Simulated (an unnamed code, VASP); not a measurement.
# Timings for Rh5Sb: r²SCAN

The system is a crystal of composition Rh5Sb. A relaxation of cell and atoms at the r²SCAN level (6 atoms, 12×12×8 k mesh) took 2.9 min in the unnamed code, on 1 thread of an Arm Neoverse V2.

Starting cell: 6 atoms, space group P6/mmm, edges of 5.039, 5.039 and 4.434 Å, angles of 90°, 90° and 120°, 16.25 Å³ per atom. Relaxation of cell and atoms, run with the unnamed code. Settings: plane waves to 500 eV with PAW; a 12×12×8 k mesh; no spin polarisation. r²SCAN took 2.9 min on 1 thread of an Arm Neoverse V2. Result: relaxed volume 16.25 Å³/atom, no gap.

Another cell: 6 atoms, space group P6/mmm, edges of 5.021, 5.021 and 4.401 Å, angles of 90°, 90° and 120°, 16.02 Å³ per atom. Single point with forces and stress, computed with VASP 6.6.1. Settings: plane waves to 500 eV with PAW (Rh_pv, Sb); a 12×12×8 k mesh; no spin polarisation; PBEsol. Result: no gap, pressure −0.1 GPa.

A busy host probably lengthened the run of PBEsol.

The r²SCAN run was launched with `dft run input.yaml --threads 1 --pin off --max-ram 2560MiB --backend cpu --events-out ev --progress --plain --runs-dir out`.

Times are wall-clock times, each measured once on a shared host, where other jobs can slow it. The unnamed code was a development build of December 2026, and later builds may differ in speed. The results hold for the settings shown, and need not be converged.
